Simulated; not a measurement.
# The cost of calculations on Tl3Cl2

Tl3Cl2 has 5 atoms, and is taken here as neutral and with spin multiplicity 2. A run at the PBE0-D4/def2-TZVP level (224 basis functions) needed 16 s, on 4 threads of an Intel Xeon 6975P-C (Granite Rapids).

Neighbour distances: Tl–Cl 2.94 Å. Single points, run with an electronic-structure code. Settings: def2-TZVP (224 functions); unrestricted; no search from other starts; core potential. Each run used 4 threads of an Intel Xeon 6975P-C (Granite Rapids).
- PBE-D4 (started from an earlier run): 2.9 s; energy −1437.92905 hartree
- r²SCAN-D4 (started from an earlier run): 14 s; energy −1438.36247 hartree
- PBE0-D4: 16 s; energy −1437.87825 hartree

No ratio to PBE-D4 is drawn for r²SCAN-D4 or PBE0-D4, because of different settings or a start from an earlier run.

The PBE0-D4 run was launched with `dft run in.yaml --threads 4 --pin off --events-out ev --progress --plain --max-ram 8704MiB`.

Each time is the wall time of a single run on a shared host, where other jobs can slow it. The times of the program are those of a development build of December 2026. The results hold for the settings shown, and need not be converged.
